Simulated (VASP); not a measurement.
# Ca2MgN2 at 2 levels of theory: results, times and hardware

The system is a periodic cell of composition Ca2MgN2. A run at the r²SCAN level (5 atoms, 8×8×3 k mesh) took 14 min in VASP, with 1 MPI rank on an AMD EPYC (Zen 5).

Cell: 5 atoms, edges of 3.589, 3.589 and 8.231 Å, angles of 90.1°, 90.1° and 60.2°, 18.39 Å³ per atom. Single points with forces and stress, run with VASP 6.6.1. Settings: no spin polarisation.

| Method | Basis | k mesh | Gap (eV) | Pressure (GPa) | Largest force (eV/Å) | Wall time | Hardware | Notes |
| --- | --- | --- | --- | --- | --- | --- | --- | --- |
| PBE | PAW (Ca_sv, Mg, N), 600 eV | 9×9×4 | none | −1.3 | 0.620 | 6.0 min | 1 MPI rank, Intel Xeon (Emerald Rapids) | also fields on a grid |
| r²SCAN | PAW (Ca_sv, Mg, N), 660 eV | 8×8×3 | none | −2.2 | 0.749 | 14 min | 1 MPI rank, AMD EPYC (Zen 5) |  |

No cost ratio is given, since the runs differ in hardware and settings. The forces show that the atoms are well away from equilibrium. The time of r²SCAN includes a first step with PBE, which took 3.4 min.

Each step of the r²SCAN run was launched with `mpirun -np 1 vasp_std > vasp.out`.

Each time is the wall time of a single run on a shared host, where other jobs can slow it. The results hold for the settings shown, and need not be converged.
